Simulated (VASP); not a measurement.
# The cost of calculations on LiYHg

The system is a crystal of composition LiYHg. A run at the r²SCAN level (3 atoms, 5×5×4 k mesh) needed 4.0 min in VASP, with 1 MPI rank on an Intel Xeon Platinum 8488C (Sapphire Rapids). Every run below took under five minutes.

Cell: 3 atoms, space group P4/mmm, edges of 4.218, 4.218 and 5.251 Å, angles of 90°, 31.14 Å³ per atom. Single points with forces and stress, computed with VASP 6.6.1. Settings: no spin polarisation.

| Method | Basis | k mesh | Gap (eV) | Pressure (GPa) | Wall time | Hardware | Notes |
| --- | --- | --- | --- | --- | --- | --- | --- |
| PBE | PAW (Hg, Li_sv, Y_sv), 750 eV | 12×12×10 | none | 0.0 | 4.8 min | 1 MPI rank, AMD EPYC (Zen 5) | also fields on a grid |
| r²SCAN | PAW (Hg, Li_sv, Y_sv), 520 eV | 5×5×4 | none | – | 4.0 min | 1 MPI rank, Intel Xeon Platinum 8488C (Sapphire Rapids) | also bands on a path |

No cost ratio is given, since the runs differ in hardware and settings.

The r²SCAN run was launched with `mpirun -np 1 vasp_std > vasp.out`.

Times are wall-clock times, each measured once on a shared host, where other jobs can slow it. The results hold for the settings shown, and need not be converged.
